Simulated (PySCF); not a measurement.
# What BP86 and ωB97X cost for C2H3Cl3

C2H3Cl3 has 8 atoms, and is taken here with a charge of +1 and with spin multiplicity 2. A run at the ωB97X-D3(BJ)/ma-def2-TZVP level (211 basis functions) took 25 s in PySCF, on 1 thread of an Arm Neoverse V2. Every run below took under a minute.

Neighbour distances: Cl–Cl 2.54 Å, C–Cl 1.71 to 1.84 Å, C–C 1.49 Å, C–H 1.10 Å. Single points, run with PySCF 2.14.0 (with in-house routines). Settings: unrestricted; density fitting. Each one ran with 1 thread of an Arm Neoverse V2.
- BP86-D3(BJ) (def2-SV(P), 88 functions; continuum solvent, dimethylsulfoxide): 3.3 s; energy −1457.96343 hartree
- ωB97X-D3(BJ) (ma-def2-TZVP, 211 functions): 25 s; energy −1458.34554 hartree

No ratio is drawn from the two times, since the runs differ in settings.

Times are wall-clock times, each measured once on a host shared with other jobs, which makes it rough. The results hold for the settings shown, and need not be converged.
